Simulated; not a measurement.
# The cost of calculations on Zn3Se3

Zn3Se3 has 6 atoms, and is taken here as neutral and with spin multiplicity 1. A run at the MP2/def2-TZVP level (288 basis functions) needed 26 s, on 4 threads of an Arm Neoverse V2, building on an earlier run.

Neighbour distances: Se–Se 2.41 Å, Zn–Se 2.30 to 2.94 Å, Zn–Zn 2.47 to 2.65 Å. Single points, computed with an electronic-structure code. Settings: def2-TZVP (288 functions); no search from other starts; started from an earlier run. Each run used 4 threads of an Arm Neoverse V2.
- PBE-D4 (also forces): 9.0 s; energy −12541.15914 hartree, HOMO–LUMO gap 2.17 eV, dipole 1.49 D
- B97M-V: 28 s; energy −12540.62204 hartree, HOMO–LUMO gap 2.41 eV
- r²SCAN-D4: 17 s; energy −12542.94546 hartree, HOMO–LUMO gap 2.47 eV
- HF: 13 s; energy −12533.07883 hartree, HOMO–LUMO gap 7.79 eV
- PBE0-D4: 18 s; energy −12541.43135 hartree, HOMO–LUMO gap 3.72 eV
- MP2 (54 frozen orbitals): 26 s; energy −12535.13465 hartree, correlation energy −2.05582 hartree

No ratio to PBE-D4 is drawn for the higher levels, since the runs differ in settings.

The MP2 run was launched with `dft run in.yaml --threads 4 --pin off --events-out ev --progress --plain --max-ram 4787MiB`.

Each time is the wall time of a single run on a host shared with other jobs, which makes it rough. The times of the program are those of a development build of December 2026. The results hold for the settings shown, and need not be converged.
